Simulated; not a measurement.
# How long does r²SCAN take for CH4BFGe?

CH4BFGe (SMILES C[B](F)[GeH]) has 8 atoms, and is taken here as neutral and with spin multiplicity 3, which need not be its ground state. A run at the r²SCAN-D4/def2-SVP level (94 basis functions) needed 2.6 s, on 2 threads of an Arm Neoverse V2. Every run below took under ten seconds.

Neighbour distances include: B–Ge 1.99 Å, B–F 1.34 Å, B–C 1.58 Å, Ge–H 1.59 Å. Single points, computed with an electronic-structure code. Settings: unrestricted. Hardware for each run: 2 threads of an Arm Neoverse V2.

| Method | Basis | Energy (hartree) | Wall time | Notes |
| --- | --- | --- | --- | --- |
| r²SCAN-D4 | def2-SVP (94 functions) | −2241.72203 | 2.6 s | no search from other starts |
| HF | STO-3G (37 functions) | −2213.88543 | 0.22 s |  |

No ratio is drawn from the two times, since the runs differ in settings.

The r²SCAN-D4/def2-SVP run was launched with `dft run input.yaml --threads 2 --pin off --max-ram 4350MiB --events-out events.jsonl --progress --plain --runs-dir runs`.

Each time is the wall time of a single run on a host shared with other jobs, which makes it rough. The program was a development build of December 2026, and later builds may differ in speed. Unless noted, its times include a search for a lower state from other starts. The results hold for the settings shown, and need not be converged.
